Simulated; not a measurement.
# What HF and r²SCAN cost for C2H7FSn

C2H7FSn has 11 atoms, and is taken here as neutral and with spin multiplicity 1. A run at the r²SCAN-D4/def2-SVP level (103 basis functions) finished in 2.0 s, on 2 threads of an Arm Neoverse V1. Every run below took under ten seconds.

Neighbour distances: Sn–F 2.06 Å, Sn–C 2.30 Å, C–C 1.53 Å, C–H 1.09 to 1.10 Å. No bond of normal length joins C2H5FSn, H and H, which come within 0.80 Å. Single points, computed with an electronic-structure code. Hardware for each run: 2 threads of an Arm Neoverse V1.
- r²SCAN-D4 (def2-SVP, 103 functions; no search from other starts; core potential): 2.0 s; energy −394.39037 hartree
- HF (STO-3G, 49 functions): 0.42 s; energy −6140.12663 hartree

No cost ratio is given, since the runs differ in settings.

The r²SCAN-D4/def2-SVP run was launched with `dft run input.yaml --threads 2 --pin off --max-ram 4350MiB --events-out events.jsonl --progress --plain --runs-dir runs`.

Each time is the wall time of a single run on a host shared with other jobs, which makes it rough. The program was a development build of December 2026, and later builds may differ in speed. Unless noted, its times include a search for a lower state from other starts. The results hold for the settings shown, and need not be converged.
